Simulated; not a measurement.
# Timings for CH2Al: PBE, CCSDTQ and more

CH2Al has 4 atoms, and is taken here as neutral and with spin multiplicity 2. A run at the CCSDTQ/cc-pVDZ level (42 basis functions) took 41 s, on one NVIDIA H100 GPU and 2 threads of an AMD EPYC 7R13 (Zen 3).

Neighbour distances: Al–C 1.97 Å, Al–H 1.58 Å. Single points, computed with an electronic-structure code.

| Method | Basis | Energy (hartree) | Correlation energy (hartree) | Wall time | Hardware | Notes |
| --- | --- | --- | --- | --- | --- | --- |
| LDA | cc-pVTZ (92 functions) | −280.06236 | – | 12 s | 1 × NVIDIA H100 + 2 threads, AMD EPYC 7R13 (Zen 3) | unrestricted |
| PBE | cc-pVTZ (92 functions) | −281.32695 | – | 18 s | 1 × NVIDIA H100 + 2 threads, AMD EPYC 7R13 (Zen 3) | unrestricted |
| r²SCAN | cc-pVTZ (92 functions) | −281.47782 | – | 17 s | 1 × NVIDIA H100 + 2 threads, AMD EPYC 7R13 (Zen 3) | unrestricted |
| HF | cc-pVTZ (92 functions) | −280.79895 | – | 5.5 s | 1 thread, AMD EPYC 7R13 (Zen 3) | unrestricted |
| B3LYP | cc-pVTZ (92 functions) | −281.55495 | – | 7.5 s | 1 × NVIDIA H100 + 2 threads, AMD EPYC 7R13 (Zen 3) | unrestricted |
| PBE0 | cc-pVTZ (92 functions) | −281.35892 | – | 5.5 s | 1 × NVIDIA H100 + 2 threads, AMD EPYC 7R13 (Zen 3) | unrestricted |
| ωB97M-V | cc-pVTZ (92 functions) | −281.48250 | – | 8.0 s | 1 × NVIDIA H100 + 2 threads, AMD EPYC 7R13 (Zen 3) | unrestricted |
| B2PLYP | cc-pVTZ (92 functions) | −281.37160 | – | 14 s | 1 × NVIDIA H100 + 2 threads, AMD EPYC 7R13 (Zen 3) | 6 frozen orbitals; unrestricted |
| RPA@PBE | cc-pVTZ (92 functions) | −281.13915 | −0.36831 | 25 s | 1 × NVIDIA H100 + 2 threads, AMD EPYC 7R13 (Zen 3) | 6 frozen orbitals; unrestricted |
| CCSD(T) | cc-pVTZ (92 functions) | −280.99561 | −0.22212 | 14 s | 1 × NVIDIA H100 + 2 threads, AMD EPYC 7R13 (Zen 3) | 6 frozen orbitals; restricted open-shell |
| CCSDT(Q) | cc-pVTZ (92 functions) | −280.99754 | −0.22405 | 26 s | 1 × NVIDIA H100 + 2 threads, AMD EPYC 7R13 (Zen 3) | 6 frozen orbitals; restricted open-shell |
| CCSDTQ | cc-pVDZ (42 functions) | −280.94092 | −0.18798 | 41 s | 1 × NVIDIA H100 + 2 threads, AMD EPYC 7R13 (Zen 3) | 6 frozen orbitals; restricted open-shell |
| full CI | 6-31G (26 functions) | −280.81078 | – | 18 s | 1 × NVIDIA H100 + 2 threads, AMD EPYC 7R13 (Zen 3) | 6 frozen orbitals; restricted open-shell |

No ratio to PBE/cc-pVTZ is drawn for the higher levels, because of different settings or searches for a lower state. ⟨S²⟩ of the unrestricted determinant reaches 1.58, against 0.75 for a pure spin state. CCSDT(Q)/cc-pVTZ lies 1.93 millihartree below CCSD(T)/cc-pVTZ.

Another geometry was used too. Neighbour distances: Al–C 1.92 Å, Al–H 1.58 Å. Single points, computed with an electronic-structure code.

| Method | Basis | Energy (hartree) | Correlation energy (hartree) | Wall time | Hardware | Notes |
| --- | --- | --- | --- | --- | --- | --- |
| PBE | cc-pVDZ (42 functions) | −281.30278 | – | 21 s | 1 thread, Intel Xeon at 2.5 GHz | unrestricted |
| MP2 | cc-pVDZ (42 functions) | −280.89871 | −0.12312 | 14 s | 1 thread, Intel Xeon at 2.5 GHz | 6 frozen orbitals; unrestricted; also forces |
| MRCISD+Q(3,4) | 6-31G (26 functions) | −280.80682 | – | 0.75 s | 1 thread, Intel Xeon Platinum 8488C (Sapphire Rapids) | frozen core; restricted open-shell; no search from other starts |

No ratio to PBE/cc-pVDZ is drawn for MP2/cc-pVDZ or MRCISD+Q(3,4)/6-31G, since the runs differ in hardware or settings. ⟨S²⟩ of the unrestricted determinant reaches 1.57, against 0.75 for a pure spin state.

The CCSDTQ/cc-pVDZ run was launched with `dft run in.yaml --threads 2 --pin off --events-out ev --progress --plain --max-ram 24576MiB --backend cuda --devices 0, --max-vram 18GiB`.

Each time is the wall time of a single run on a host shared with other jobs, which makes it rough. Other jobs may have used the GPU too. The times of the program are those of a development build of December 2026. Unless noted, its times include a search for a lower state from other starts. The results hold for the settings shown, and need not be converged.
